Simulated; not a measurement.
# The cost of calculations on C3H4BrO

C3H4BrO (SMILES C=C.[O+]#CBr) has 9 atoms, and is taken here with a charge of +1 and with spin multiplicity 1. A run at the RPA@PBE/def2-SVP level (108 basis functions) took 11 s, on 1 thread of an Intel Xeon at 2.7 GHz. Every run below took under a minute.

Neighbour distances: C–Br 1.71 Å, C–O 1.12 Å, C–C 1.32 Å, C–H 1.08 Å. No bond of normal length joins CBrO and C2H4, which come within 2.43 Å. Single points, run with an electronic-structure code. Settings: def2-SVP (108 functions). Hardware for each run: 1 thread of an Intel Xeon at 2.7 GHz.

| Method | Energy (hartree) | Correlation energy (hartree) | Wall time | Notes |
| --- | --- | --- | --- | --- |
| PBE-D3(BJ)-ATM | −2764.64655 | – | 2.8 s |  |
| RPBE-D3(BJ)-ATM | −2765.14880 | – | 2.3 s |  |
| B97M-V | −2764.76646 | – | 10 s |  |
| r²SCAN-D3(BJ) | −2765.13182 | – | 4.5 s |  |
| HF | −2762.36711 | – | 2.7 s |  |
| BHLYP | −2765.12103 | – | 4.5 s |  |
| r²SCAN50-D3(BJ)-ATM | −2765.06330 | – | 6.6 s |  |
| ωB97M-V | −2765.02934 | – | 12 s |  |
| B2PLYP | −2764.66352 | – | 5.7 s | 13 frozen orbitals |
| MP2 | −2763.17943 | −0.81232 | 3.9 s | 13 frozen orbitals |
| RPA@PBE | −2763.55856 | −1.24106 | 11 s | 13 frozen orbitals |

At the same numerical settings on the same kind of machine, ωB97M-V took about 4.5 times as long as PBE-D3(BJ)-ATM, B2PLYP about 2.1 times and MP2 about 1.4 times. No ratio to PBE-D3(BJ)-ATM is drawn for RPA@PBE, because of searches for a lower state.

The RPA@PBE run was launched with `dft run in.yaml --threads 1 --pin off --max-ram 2610MiB --events-out events.jsonl --progress --plain --runs-dir runs`.

Each time is the wall time of a single run on a shared host, where other jobs can slow it. The program was a development build of December 2026, and later builds may differ in speed. Unless noted, its times include a search for a lower state from other starts. Results belong to these settings; their convergence is not shown here.
